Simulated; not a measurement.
# Li2Tl: results and run times by method

The system is a crystal of composition Li2Tl. A relaxation of cell and atoms at the r²SCAN level (6 atoms, 10×10×8 k mesh) needed 88 s, on 1 thread of an AMD EPYC 9R45 (Zen 5).

Starting cell: 6 atoms, space group Cmcm, edges of 5.579, 5.579 and 4.747 Å, angles of 90°, 90° and 130.2°, 18.82 Å³ per atom. Relaxations of cell and atoms, run with an electronic-structure code. Settings: no spin polarisation.
- PBE (plane waves to 420 eV with PAW; 10×10×8 mesh): 2.4 min on 1 thread of an Intel Xeon at 2.7 GHz; relaxed volume 19.45 Å³/atom, no gap
- PBEsol (plane waves to 420 eV with PAW; 8×8×8 mesh; also fields on a grid): 50 s on 2 threads of an Arm Neoverse V1; relaxed volume 18.53 Å³/atom, no gap
- r²SCAN (plane waves to 500 eV with PAW; 10×10×8 mesh): 88 s on 1 thread of an AMD EPYC 9R45 (Zen 5); relaxed volume 18.93 Å³/atom, no gap

No ratio to PBE is drawn for r²SCAN, since the runs differ in hardware and settings.

The r²SCAN run was launched with `dft run input.yaml --threads 1 --pin off --max-ram 2560MiB --backend cpu --events-out ev --progress --plain --runs-dir out`.

Times are wall-clock times, each measured once on a host shared with other jobs, which makes it rough. The times of the program are those of a development build of December 2026. Results belong to these settings; their convergence is not shown here.
